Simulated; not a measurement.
# How long does CCSD(T) take for MgB3H3O?

MgB3H3O has 8 atoms, and is taken here as neutral and with spin multiplicity 1. A run at the CCSD(T)/def2-SVP level (89 basis functions) needed 9.9 s, on 1 thread of an Arm Neoverse V1. Every run below took under a minute.

Neighbour distances include: Mg–O 2.09 Å, Mg–B 2.34 to 2.66 Å, B–O 1.26 Å, B–B 1.51 to 1.63 Å. Single points, computed with an electronic-structure code. Each run used 1 thread of an Arm Neoverse V1.

| Method | Basis | Energy (hartree) | Correlation energy (hartree) | HOMO–LUMO gap (eV) | Dipole (D) | Wall time | Notes |
| --- | --- | --- | --- | --- | --- | --- | --- |
| PBE0 | def2-TZVPD (213 functions) | −351.40937 | – | 4.26 | 0.68 | 13 s | also forces |
| MP2 | def2-TZVPP (198 functions) | −351.04586 | −0.73660 | – | – | 6.0 s | 5 frozen orbitals |
| CCSD(T) | def2-SVP (89 functions) | −350.59483 | −0.53487 | – | – | 9.9 s | 5 frozen orbitals |

No ratio to PBE0/def2-TZVPD is drawn for MP2/def2-TZVPP or CCSD(T)/def2-SVP, since the runs differ in settings.

The CCSD(T)/def2-SVP run was launched with `dft run input.yaml --threads 1 --pin off --max-ram 2610MiB --events-out events.jsonl --progress --plain --runs-dir runs`.

Each time is the wall time of a single run on a shared host, where other jobs can slow it. The times of the program are those of a development build of December 2026. Unless noted, its times include a search for a lower state from other starts. The results hold for the settings shown, and need not be converged.
